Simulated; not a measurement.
# How long does CCSD(T) take for ZnGaSiPH4?

ZnGaSiPH4 has 8 atoms, and is taken here as neutral and with spin multiplicity 1. A run at the CCSD(T)/def2-TZVPP level (252 basis functions) finished in 2.5 min, on 4 threads of an Arm Neoverse V2. Every run below took under five minutes.

Neighbour distances include: Zn–Ga 2.83 Å, Ga–P 2.33 Å, Ga–Si 2.48 Å, Zn–P 2.31 Å. Single points, run with an electronic-structure code. Each run used 4 threads of an Arm Neoverse V2.

| Method | Basis | Energy (hartree) | Correlation energy (hartree) | HOMO–LUMO gap (eV) | Dipole (D) | Wall time | Notes |
| --- | --- | --- | --- | --- | --- | --- | --- |
| LDA | def2-TZVPP (252 functions) | −4329.16065 | – | 2.33 | – | 1.4 s |  |
| BLYP-D4 | def2-TZVPP (252 functions) | −4337.67665 | – | 2.32 | – | 2.4 s |  |
| B97M-V | def2-TZVPP (252 functions) | −4336.63344 | – | 2.61 | – | 10 s |  |
| r²SCAN-D4 | def2-TZVPP (252 functions) | −4337.44105 | – | 2.72 | 1.30 | 6.0 s | also forces |
| HSE06-D4 | def2-TZVPP (252 functions) | −4336.75433 | – | 3.24 | – | 4.6 s |  |
| PBE0-D4 | def2-TZVPP (252 functions) | −4336.77032 | – | 3.98 | – | 4.1 s |  |
| r²SCAN0-D4 | def2-TZVPP (252 functions) | −4337.36599 | – | 4.18 | – | 7.0 s |  |
| B2PLYP | def2-TZVPP (252 functions) | −4336.61472 | – | – | – | 6.5 s | 28 frozen orbitals |
| MP2 | def2-QZVPP (449 functions) | −4334.46198 | −1.31321 | – | – | 21 s | 28 frozen orbitals |
| RPA@PBE | def2-TZVPP (252 functions) | −4334.45089 | −1.50270 | – | – | 5.0 s | 28 frozen orbitals |
| CCSD(T) | def2-TZVPP (252 functions) | −4334.08707 | −1.03745 | – | – | 2.5 min | 28 frozen orbitals |

With matching settings and hardware, B2PLYP/def2-TZVPP took about 4.7 times as long as LDA/def2-TZVPP, RPA@PBE/def2-TZVPP about 3.5 times and CCSD(T)/def2-TZVPP about 110 times. No ratio to LDA/def2-TZVPP is drawn for r²SCAN-D4/def2-TZVPP or MP2/def2-QZVPP, since the runs differ in settings.

The CCSD(T)/def2-TZVPP run was launched with `dft run in.yaml --threads 4 --pin off --events-out ev --progress --plain --max-ram 10444MiB`.

Times are wall-clock times, each measured once on a shared host, where other jobs can slow it. The program was a development build of December 2026, and later builds may differ in speed. Unless noted, its times include a search for a lower state from other starts. The results hold for the settings shown, and need not be converged.
